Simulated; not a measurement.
# Timings for C3H16BNSi3: CCSD and r²SCAN0

C3H16BNSi3 (SMILES BN([SiH2][SiH3])[Si](C)(C)C) has 24 atoms, and is taken here as neutral and with spin multiplicity 3, which need not be its ground state. A run at the r²SCAN0-D3(BJ)/aug-pcseg-2 level (748 basis functions) needed 45 s, on one NVIDIA H100 GPU and 4 threads of an AMD EPYC 7R13 (Zen 3). Every run below took under five minutes.

Neighbour distances include: Si–Si 2.34 Å, Si–N 1.76 to 1.77 Å, Si–C 1.86 to 1.87 Å, B–N 1.41 Å. Single point, computed with an electronic-structure code. Settings: cc-pVDZ (204 functions); unrestricted. CCSD (20 frozen orbitals) took 70 s on one NVIDIA H100 GPU and 4 threads of an AMD EPYC 7R13 (Zen 3). Result: energy −1069.85597 hartree, correlation energy −1.09682 hartree.

Another geometry was used too. Neighbour distances include: Si–Si 2.19 Å, Si–N 1.76 to 1.94 Å, Si–C 1.83 to 2.13 Å, B–N 1.24 Å. No bond of normal length joins its 5 pieces, which come within 1.38 Å. The geometry need not be a minimum. Single point, computed with an electronic-structure code. Settings: aug-pcseg-2 (748 functions); unrestricted. r²SCAN0-D3(BJ) took 45 s on one NVIDIA H100 GPU and 4 threads of an AMD EPYC 7R13 (Zen 3). Result: energy −1071.35427 hartree.

The r²SCAN0-D3(BJ)/aug-pcseg-2 run was launched with `dft run in.yaml --threads 4 --pin off --events-out ev --progress --plain --max-ram 41984MiB --backend cuda --devices 0, --max-vram 37GiB`.

Times are wall-clock times, each measured once on a shared host, where other jobs can slow it. Other jobs may have used the GPU too. The times of the program are those of a development build of December 2026. Unless noted, its times include a search for a lower state from other starts. Results belong to these settings; their convergence is not shown here.
